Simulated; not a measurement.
SnH3OCl at 2 levels of theory: results, times and hardware

SnH3OCl has 6 atoms, and is taken here as neutral and with spin multiplicity 1. A geometry optimisation at the B3LYP-D4/def2-SVP level (73 basis functions) needed 44 s, on 1 thread of an AMD EPYC 7B13 (Zen 3). Every run below took under a minute.

Neighbour distances at the start: Sn–O 2.01 Å, Sn–H 1.80 Å, Cl–H 1.33 Å, O–H 0.97 Å. No bond of normal length joins SnH2O and HCl, which come within 2.94 Å. Geometry optimisation, computed with an electronic-structure code. Settings: def2-SVP (73 functions); core potential. B3LYP-D4 took 44 s on 1 thread of an AMD EPYC 7B13 (Zen 3). Result: energy −751.41828 hartree, dipole 1.76 D.

Neighbour distances at the start: Sn–O 2.05 Å, Sn–H 1.82 Å, Cl–H 1.34 Å, O–H 0.98 Å. No bond of normal length joins SnH2O and HCl, which come within 2.94 Å. Geometry optimisation, run with an electronic-structure code. Settings: def2-SVP (73 functions); core potential. revPBE took 33 s on 1 thread of an Intel Xeon 6975P-C (Granite Rapids). Result: energy −751.26065 hartree, dipole 1.81 D.

The B3LYP-D4 run was launched with:
    dft run input.yaml --threads 1 --pin off --max-ram 2048MiB --backend cpu --events-out ev --progress --plain --runs-dir out

Times are wall-clock times, each measured once on a host shared with other jobs, which makes it rough. The program was a development build of December 2026, and later builds may differ in speed. Unless noted, its times include a search for a lower state from other starts. Results belong to these settings; their convergence is not shown here.
